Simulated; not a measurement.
Timings for Be2Se2: PBE, CCSD(T) and more

Be2Se2 has 4 atoms, and is taken here with a charge of +1 and with spin multiplicity 2. A run at the CCSD(T)/def2-TZVPP level (134 basis functions) took 53 s, on 4 threads of an Arm Neoverse V2, building on an earlier run. Every run below took under a minute.

Neighbour distances: Be–Se 2.07 Å, Be–Be 2.11 Å. Single points, computed with an electronic-structure code. Settings: unrestricted; no search from other starts. Hardware for each run: 4 threads of an Arm Neoverse V2.

Method     Basis                       Energy (hartree)  Correlation energy (hartree)  Wall time  Notes
PBE-D4     def2-TZVP (134 functions)   −4831.64099       –                             1.6 s      started from an earlier run
B97M-V     def2-TZVP (134 functions)   −4831.58633       –                             6.5 s      started from an earlier run
r²SCAN-D4  def2-TZVP (134 functions)   −4832.37872       –                             4.2 s      started from an earlier run; also forces
HF         6-31G (72 functions)        −4828.06863       –                             0.60 s
B3LYP-D4   def2-TZVP (134 functions)   −4832.50013       –                             2.4 s      started from an earlier run
PBE0-D4    def2-TZVP (134 functions)   −4831.80125       –                             2.5 s      started from an earlier run
ωB97X-V    def2-TZVP (134 functions)   −4831.95520       –                             8.0 s      started from an earlier run
B2PLYP     def2-TZVP (134 functions)   −4831.63422       –                             3.7 s      18 frozen orbitals; started from an earlier run
MP2        def2-TZVP (134 functions)   −4829.42653       −0.61794                      1.6 s      18 frozen orbitals; started from an earlier run
RPA@PBE    def2-TZVP (134 functions)   −4829.74960       −0.99011                      2.2 s      18 frozen orbitals; started from an earlier run
CCSD(T)    def2-TZVPP (134 functions)  −4829.47486       −0.66627                      53 s       18 frozen orbitals; started from an earlier run

No ratio to PBE-D4/def2-TZVP is drawn for the higher levels, because of different settings or a start from an earlier run.

The CCSD(T)/def2-TZVPP run was launched with:
    dft run in.yaml --threads 4 --pin off --events-out ev --progress --plain --max-ram 3916MiB

Each time is the wall time of a single run on a host shared with other jobs, which makes it rough. The program was a development build of December 2026, and later builds may differ in speed. The results hold for the settings shown, and need not be converged.
